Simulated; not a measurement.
# Timings for Ba2N: PBE, PBE0 and more

The system is a crystal of composition Ba2N. A run at the PBE0 level (3 atoms, 5×5×5 k mesh) took 3.7 min, on 4 threads of an Intel Xeon at 2.5 GHz (Skylake/Cascade Lake).

Cell: 3 atoms, space group R-3m, edges of 7.829 Å, angles of 29.8°, 35.03 Å³ per atom. Single points with forces, run with an electronic-structure code. Settings: no spin polarisation.
- PBE (all-electron LAPW; 6×6×6 mesh; also stress): 19 s on 1 thread of an AMD EPYC 7R43 (Zen 3); no gap, pressure 0.0 GPa, largest force 0.116 eV/Å
- r²SCAN (plane waves to 500 eV with PAW; 5×5×5 mesh; also stress): 4.6 s on 2 threads of an Intel Xeon Platinum 8488C (Sapphire Rapids); no gap, pressure −0.3 GPa, largest force 0.230 eV/Å
- PBE0 (plane waves to 600 eV with PAW; 5×5×5 mesh): 3.7 min on 4 threads of an Intel Xeon at 2.5 GHz (Skylake/Cascade Lake); no gap, largest force 0.311 eV/Å

No ratio to PBE is drawn for r²SCAN or PBE0, since the runs differ in hardware and settings.

The starting cell is the same as above. Relaxations of cell and atoms, run with an electronic-structure code. Settings: a 9×9×9 k mesh; no spin polarisation. Each run used 2 threads of an Intel Xeon Platinum 8488C (Sapphire Rapids).
- PBE (plane waves to 420 eV with PAW (an earlier set)): 24 s; relaxed volume 35.41 Å³/atom, no gap
- r²SCAN (plane waves to 500 eV with PAW (an earlier set)): 56 s; relaxed volume 35.48 Å³/atom, no gap

No ratio is drawn from the two times, since the runs differ in settings.

The PBE0 run was launched with `dft run input.yaml --threads 4 --pin off --max-ram 12288MiB --backend cpu --events-out ev --progress --plain --runs-dir out`.

Each time is the wall time of a single run on a shared host, where other jobs can slow it. The times of the program are those of a development build of December 2026. Results belong to these settings; their convergence is not shown here.
